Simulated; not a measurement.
# What PBE and B3LYP cost for C2H5Se

C2H5Se has 8 atoms, and is taken here as neutral and with spin multiplicity 2. A run at the B3LYP/def2-TZVP level (140 basis functions) finished in 7.2 s, on 1 thread of an Arm Neoverse V2.

Neighbour distances: C–Se 1.85 to 1.95 Å, C–H 1.09 to 1.10 Å. Single points, computed with an electronic-structure code. Settings: def2-TZVP (140 functions); unrestricted. Hardware for each run: 1 thread of an Arm Neoverse V2.

| Method | Energy (hartree) | Wall time |
| --- | --- | --- |
| PBE | −2480.26715 | 5.7 s |
| HF | −2478.46716 | 4.5 s |
| B3LYP | −2480.78268 | 7.2 s |

No ratio to PBE is drawn for B3LYP, because of searches for a lower state.

The B3LYP run was launched with `dft run run.yaml --threads 1 --pin off --max-ram 3480MiB --events-out events.jsonl --progress --plain --runs-dir runs`.

Each time is the wall time of a single run on a host shared with other jobs, which makes it rough. The times of the program are those of a development build of December 2026. Unless noted, its times include a search for a lower state from other starts. Results belong to these settings; their convergence is not shown here.
